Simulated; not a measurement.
CH3NSi: results and run times by method

CH3NSi has 6 atoms, and is taken here with a charge of −1 and with spin multiplicity 2. A run at the CCSD(T)/def2-TZVPD level (144 basis functions) took 27 s, on 4 threads of an Intel Xeon at 2.7 GHz, building on an earlier run. Every run below took under a minute.

Neighbour distances: Si–C 1.85 Å, C–N 1.15 Å, Si–H 1.48 Å. Single points, computed with an electronic-structure code. Settings: def2-TZVPD (144 functions); unrestricted. Each run used 4 threads of an Intel Xeon at 2.7 GHz.

Method     Energy (hartree)  Correlation energy (hartree)  Wall time  Notes
PBE-D4     −383.88313        –                             5.5 s      no search from other starts; started from an earlier run
r²SCAN-D4  −384.06157        –                             6.0 s      no search from other starts; started from an earlier run
PBE0-D4    −383.90746        –                             29 s
CCSD(T)    −383.49829        −0.51219                      27 s       7 frozen orbitals; no search from other starts; started from an earlier run

No ratio to PBE-D4 is drawn for r²SCAN-D4, PBE0-D4 or CCSD(T), because of different settings or a start from an earlier run. The highest filled level lies above zero in at least one run, where the extra charge is then held only by the finite basis. The T1 diagnostic reaches 0.049, so coupled cluster is less dependable here than usual.

The CCSD(T) run was launched with:
    dft run in.yaml --threads 4 --pin off --events-out ev --progress --plain --max-ram 3916MiB

Each time is the wall time of a single run on a shared host, where other jobs can slow it. The program was a development build of December 2026, and later builds may differ in speed. Unless noted, its times include a search for a lower state from other starts. Results belong to these settings; their convergence is not shown here.
